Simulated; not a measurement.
# What B3LYP5 and PBE-QIDH cost for Si2H5SOF

Si2H5SOF has 10 atoms, and is taken here with a charge of −1 and with spin multiplicity 2. A run at the PBE-QIDH/def2-SVPD level (161 basis functions) needed 38 s, on 4 threads of an Arm Neoverse V1.

Neighbour distances include: Si–S 2.12 to 2.14 Å, Si–F 1.60 Å, Si–O 1.64 Å, Si–H 1.48 Å. Single point with forces, run with an electronic-structure code. Settings: def2-SVPD (161 functions); unrestricted; density fitting. PBE-QIDH (17 frozen orbitals) took 38 s on 4 threads of an Arm Neoverse V1. Result: energy −1154.04105 hartree.

Another geometry was used too. Neighbour distances include: Si–S 2.22 to 2.25 Å, Si–F 1.68 Å, Si–O 1.72 Å, Si–H 1.55 to 1.56 Å. The geometry need not be a minimum. Single point, run with an electronic-structure code. Settings: 6-31G (67 functions); unrestricted. B3LYP5 took 4.2 s on 4 threads of an Arm Neoverse V1. Result: energy −1154.92618 hartree.

The PBE-QIDH/def2-SVPD run was launched with `dft run in.yaml --threads 4 --pin off --events-out ev --progress --plain --max-ram 10444MiB`.

Each time is the wall time of a single run on a shared host, where other jobs can slow it. The times of the program are those of a development build of December 2026. Unless noted, its times include a search for a lower state from other starts. Results belong to these settings; their convergence is not shown here.
